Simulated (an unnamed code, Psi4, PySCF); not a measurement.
Timings for AlNH6: PBE, CCSD(T) and more

AlNH6 has 8 atoms, and is taken here with a charge of +1 and with spin multiplicity 2. A run at the CCSD(T)/def2-TZVPP level (157 basis functions) finished in 23 s in the unnamed code, on 4 threads of an Arm Neoverse V1, building on an earlier run.

Neighbour distances: Al–N 2.06 Å, Al–H 1.60 Å, N–H 1.02 Å. Single points, run with the unnamed code. Settings: unrestricted. Hardware for each run: 4 threads of an Arm Neoverse V1.

Method     Basis                       Energy (hartree)  Correlation energy (hartree)  Wall time  Notes
PBE-D4     def2-TZVP (104 functions)   −300.25799        –                             0.95 s     no search from other starts; started from an earlier run
r²SCAN-D4  def2-TZVP (104 functions)   −300.40970        –                             2.3 s      no search from other starts; started from an earlier run
PBE0-D4    def2-TZVP (104 functions)   −300.28316        –                             3.4 s
CCSD(T)    def2-TZVPP (157 functions)  −299.91258        −0.35126                      23 s       6 frozen orbitals; no search from other starts; started from an earlier run

No ratio to PBE-D4/def2-TZVP is drawn for r²SCAN-D4/def2-TZVP, PBE0-D4/def2-TZVP or CCSD(T)/def2-TZVPP, because of different settings or a start from an earlier run.

Another geometry was used too. Neighbour distances: Al–N 1.99 Å, Al–H 1.56 to 1.67 Å, N–H 1.03 Å. Single points, run with PySCF 2.14.0 (with in-house routines). Settings: ma-def2-TZVP (112 functions); unrestricted. Each run used 1 thread of an Arm Neoverse V1.

Method            Energy (hartree)  Correlation energy (hartree)  Notes
HF                −299.59718        –                             density fitting
CAM-B3LYP-D3(BJ)  −300.48098        –                             density fitting
MP2               −299.89363        −0.29643                      6 frozen orbitals
CCSD(T)           −299.93664        −0.33944                      6 frozen orbitals

MP2 gives 87 % of the correlation energy of CCSD(T).

Another geometry was used too. Neighbour distances: Al–N 2.05 Å, Al–H 1.57 Å, N–H 1.02 Å. Single point, run with Psi4 1.11. Settings: aug-cc-pV(T+d)Z (239 functions); unrestricted; density fitting; density fitting for correlation; PBE0-2 (no frozen orbitals) on 1 thread of an AMD EPYC 7R43 (Zen 3). Result: energy −300.17803 hartree.

The CCSD(T)/def2-TZVPP run was launched with:
    dft run in.yaml --threads 4 --pin off --events-out ev --progress --plain --max-ram 3916MiB

Each time is the wall time of a single run on a host shared with other jobs, which makes it rough. The times of the unnamed code are those of a development build of December 2026. Unless noted, its times include a search for a lower state from other starts. The results hold for the settings shown, and need not be converged.
